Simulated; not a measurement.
# What PBE and CCSD(T) cost for Ru3O5

Ru3O5 has 8 atoms, and is taken here as neutral and with spin multiplicity 1. A run at the CCSD(T)/def2-SVP level (163 basis functions) needed 5.6 min, on 4 threads of an Intel Xeon Platinum 8488C (Sapphire Rapids), building on an earlier run. Every run below took under ten minutes.

Neighbour distances: Ru–Ru 2.43 to 2.61 Å, Ru–O 1.62 to 2.08 Å, O–O 1.42 Å. Single points, computed with an electronic-structure code. Settings: no search from other starts; core potential; started from an earlier run. Hardware for each run: 4 threads of an Intel Xeon Platinum 8488C (Sapphire Rapids).

| Method | Basis | Energy (hartree) | Correlation energy (hartree) | HOMO–LUMO gap (eV) | Dipole (D) | Wall time | Notes |
| --- | --- | --- | --- | --- | --- | --- | --- |
| PBE-D4 | def2-TZVP (275 functions) | −660.74876 | – | 0.11 | 3.03 | 6.5 s | also forces |
| r²SCAN-D4 | def2-TZVP (275 functions) | −660.92233 | – | 0.25 | – | 9.0 s |  |
| HSE06-D4 | def2-TZVP (275 functions) | −660.44790 | – | 1.24 | – | 8.5 s |  |
| PBE0-D4 | def2-TZVP (275 functions) | −660.46308 | – | 2.01 | – | 12 s |  |
| ωB97X-V | def2-TZVP (275 functions) | −660.58883 | – | 6.51 | – | 29 s |  |
| B2PLYP | def2-TZVP (275 functions) | −660.33173 | – | – | – | 18 s | 5 frozen orbitals |
| MP2 | def2-TZVP (275 functions) | −659.35428 | −2.92628 | – | – | 19 s | 5 frozen orbitals |
| CCSD(T) | def2-SVP (163 functions) | −658.22584 | −2.36840 | – | – | 5.6 min | 5 frozen orbitals |

No ratio to PBE-D4/def2-TZVP is drawn for the higher levels, since the runs differ in settings. The T1 diagnostic reaches 0.054, so coupled cluster is less dependable here than usual.

The CCSD(T)/def2-SVP run was launched with `dft run in.yaml --threads 4 --pin off --events-out ev --progress --plain --max-ram 4787MiB`.

Times are wall-clock times, each measured once on a shared host, where other jobs can slow it. The program was a development build of December 2026, and later builds may differ in speed. Results belong to these settings; their convergence is not shown here.
